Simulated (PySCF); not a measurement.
# C3H3LaO6: results and run times by method

C3H3LaO6 has 13 atoms, and is taken here as neutral and with spin multiplicity 1. A run at the PBE0 level (174 basis functions) took 12 s in PySCF, on 4 threads of an Arm Neoverse V2, building on an earlier run. Every run below took under a minute.

Neighbour distances: La–O 2.48 Å, La–C 2.84 Å, C–O 1.27 Å, C–H 1.11 Å. Single points with forces, run with PySCF 2.14.0. Settings: La lcecp-1-SVP with ECP46, O def2-SVP, C def2-SVP, H def2-SVP (174 functions); density fitting; started from an earlier run. Hardware for each run: 4 threads of an Arm Neoverse V2.
- BLYP: 10 s; energy −598.80226 hartree, HOMO–LUMO gap 5.15 eV
- r²SCAN: 17 s; energy −598.65591 hartree, HOMO–LUMO gap 5.76 eV
- CAM-B3LYP: 15 s; energy −598.68653 hartree, HOMO–LUMO gap 10.20 eV
- PBE0: 12 s; energy −598.31122 hartree, HOMO–LUMO gap 7.76 eV

No ratio to BLYP is drawn for r²SCAN, CAM-B3LYP or PBE0, because of a start from an earlier run.

The PBE0 run was launched with `OMP_NUM_THREADS=4 python run.py`.

Times are wall-clock times, each measured once on a host shared with other jobs, which makes it rough. The results hold for the settings shown, and need not be converged.
